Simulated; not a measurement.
Timings for VS: PBE and r²SCAN

The system is a crystal of composition VS. A run at the r²SCAN level (2 atoms, 14×14×14 k mesh) took 22 s, on 1 thread of an Intel Xeon at 2.5 GHz (Skylake/Cascade Lake). Every run below took under five minutes.

Cell: 2 atoms, space group F-43m, edges of 3.793 Å, angles of 60°, 19.29 Å³ per atom. Single points with forces and stress, computed with an electronic-structure code. Settings: a 14×14×14 k mesh; no spin polarisation. Hardware for each run: 1 thread of an Intel Xeon at 2.5 GHz (Skylake/Cascade Lake).

Method  Basis        Gap (eV)  Pressure (GPa)  Wall time  Notes
PBE+U   PAW, 420 eV  none      7.7             83 s       U = 4 eV on V; also fields on a grid
r²SCAN  PAW, 500 eV  none      −8.4            22 s

No ratio is drawn from the two times, since the runs differ in settings.

The r²SCAN run was launched with:
    dft run input.yaml --threads 1 --pin off --max-ram 2560MiB --backend cpu --events-out ev --progress --plain --runs-dir out

Times are wall-clock times, each measured once on a host shared with other jobs, which makes it rough. The program was a development build of December 2026, and later builds may differ in speed. The results hold for the settings shown, and need not be converged.
